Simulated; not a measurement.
# C2H8InNO: results and run times by method

C2H8InNO has 13 atoms, and is taken here with a charge of +1 and with spin multiplicity 2. A run at the CCSD(T)/def2-TZVPP level (286 basis functions) took 32 s, on one NVIDIA H100 GPU and 2 threads of an AMD EPYC 7R13 (Zen 3). Every run below took under a minute.

Neighbour distances include: In–O 2.00 Å, In–N 2.02 Å, In–C 2.13 Å, C–O 1.40 Å. Single points, run with an electronic-structure code. Settings: unrestricted; core potential. Each one ran with one NVIDIA H100 GPU and 2 threads of an AMD EPYC 7R13 (Zen 3).

| Method | Basis | Energy (hartree) | Correlation energy (hartree) | Wall time | Notes |
| --- | --- | --- | --- | --- | --- |
| PBE-D4 | def2-TZVPP (286 functions) | −400.67422 | – | 22 s |  |
| r²SCAN-D4 | def2-TZVPP (286 functions) | −400.87718 | – | 18 s |  |
| B3LYP-D4 | def2-TZVPP (286 functions) | −401.00245 | – | 18 s |  |
| PBE0-D4 | def2-TZVPP (286 functions) | −400.67318 | – | 14 s |  |
| ωB97M-V | def2-TZVPP (286 functions) | −400.74895 | – | 24 s |  |
| B2PLYP | def2-TZVPP (286 functions) | −400.51813 | – | 16 s | 8 frozen orbitals |
| MP2 | def2-QZVPP (550 functions) | −400.02148 | −1.29000 | 14 s | 8 frozen orbitals |
| CCSD(T) | def2-TZVPP (286 functions) | −399.84361 | −1.12423 | 32 s | 8 frozen orbitals |

No ratio to PBE-D4/def2-TZVPP is drawn for the higher levels, because of different settings or searches for a lower state. A busy host probably lengthened several of these runs.

The CCSD(T)/def2-TZVPP run was launched with `dft run in.yaml --threads 2 --pin off --events-out ev --progress --plain --max-ram 32768MiB --backend cuda --devices 0, --max-vram 18GiB`.

Each time is the wall time of a single run on a shared host, where other jobs can slow it. Other jobs may have used the GPU too. The program was a development build of December 2026, and later builds may differ in speed. Unless noted, its times include a search for a lower state from other starts. Results belong to these settings; their convergence is not shown here.
